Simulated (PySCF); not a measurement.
# Timings for LiPH3F: CAM-B3LYP and PBE0

LiPH3F has 6 atoms, and is taken here as neutral and with spin multiplicity 1. An NMR calculation at the PBE0/pcSseg-3 level (287 basis functions) needed 41 s in PySCF, on 1 thread of an Intel Xeon at 2.7 GHz. Every run below took under a minute.

Neighbour distances: Li–P 2.60 Å, Li–F 1.58 Å, P–H 1.41 Å. TDDFT calculation with polarisability, computed with PySCF 2.14.0 (with in-house routines). Settings: def2-TZVPD (127 functions); density fitting. CAM-B3LYP (6 singlets and 2 triplets) took 8.8 s on 1 thread of an Intel Xeon at 2.7 GHz. Result: lowest singlet excitation 6.40 eV, HOMO–LUMO gap 8.85 eV.

The geometry is the same as above. NMR calculation with field gradients, run with PySCF 2.14.0 (with in-house routines). Settings: pcSseg-3 (287 functions); density fitting. PBE0 took 41 s on 1 thread of an Intel Xeon at 2.7 GHz. Result: mean H shielding 28.57 ppm, HOMO–LUMO gap 6.53 eV.

Times are wall-clock times, each measured once on a shared host, where other jobs can slow it. The results hold for the settings shown, and need not be converged.
